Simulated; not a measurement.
# What PBE and r²SCAN cost for ZrNbO4

The system is a crystal of composition ZrNbO4. A run at the r²SCAN level (12 atoms, 6×6×6 k mesh) needed 5.4 min, on 1 thread of an Intel Xeon Platinum 8488C (Sapphire Rapids). Every run below took under ten minutes.

Cell: 12 atoms, space group Pc, edges of 5.131, 5.167 and 5.343 Å, angles of 90°, 101.2° and 90°, 11.58 Å³ per atom. Single points with forces, stress and populations, run with an electronic-structure code. Settings: spin-polarised.

| Method | Basis | k mesh | Gap (eV) | Pressure (GPa) | Largest force (eV/Å) | Net moment (μB) | Wall time | Hardware |
| --- | --- | --- | --- | --- | --- | --- | --- | --- |
| PBE | PAW, 420 eV | 4×4×4 | none | 0.0 | 0.012 | 1.98 | 20 s | 4 threads, Intel Xeon Platinum 8488C (Sapphire Rapids) |
| r²SCAN | PAW, 500 eV | 6×6×6 | none | −3.5 | 0.201 | 2.00 | 5.4 min | 1 thread, Intel Xeon Platinum 8488C (Sapphire Rapids) |

No cost ratio is given, since the runs differ in hardware and settings.

The r²SCAN run was launched with `dft run input.yaml --threads 1 --pin off --max-ram 2560MiB --backend cpu --events-out ev --progress --plain --runs-dir out`.

Each time is the wall time of a single run on a host shared with other jobs, which makes it rough. The program was a development build of December 2026, and later builds may differ in speed. With spin, its times can include a search for a lower state. Some runs may not have reached the lowest state. The results hold for the settings shown, and need not be converged.
